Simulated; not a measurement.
MgTe2 at 2 levels of theory: results, times and hardware

The system is a crystal of composition MgTe2. A relaxation of cell and atoms at the r²SCAN+rVV10 level (3 atoms, 6×6×6 k mesh) needed 17 s, on 2 threads of an Arm Neoverse V2.

Starting cell: 3 atoms, space group Fm-3m, edges of 4.980 Å, angles of 60°, 29.11 Å³ per atom. Relaxation of cell and atoms, run with an electronic-structure code. Settings: plane waves to 500 eV with PAW; a 6×6×6 k mesh; no spin polarisation. r²SCAN+rVV10 took 17 s on 2 threads of an Arm Neoverse V2. Result: relaxed volume 29.56 Å³/atom, no gap.

Starting cell: 3 atoms, space group Fm-3m, edges of 4.951 Å, angles of 60°, 28.61 Å³ per atom. Relaxation of cell and atoms, run with an electronic-structure code. Settings: plane waves to 420 eV with PAW; a 12×12×12 k mesh; no spin polarisation. PBE took 12 s on 1 thread of an AMD EPYC 9B45 (Zen 5). Result: relaxed volume 30.27 Å³/atom, no gap.

The r²SCAN+rVV10 run was launched with:
    dft run input.yaml --threads 2 --pin off --max-ram 2211MiB --backend cpu --events-out ev --progress --plain --runs-dir out

Each time is the wall time of a single run on a shared host, where other jobs can slow it. The times of the program are those of a development build of December 2026. The results hold for the settings shown, and need not be converged.
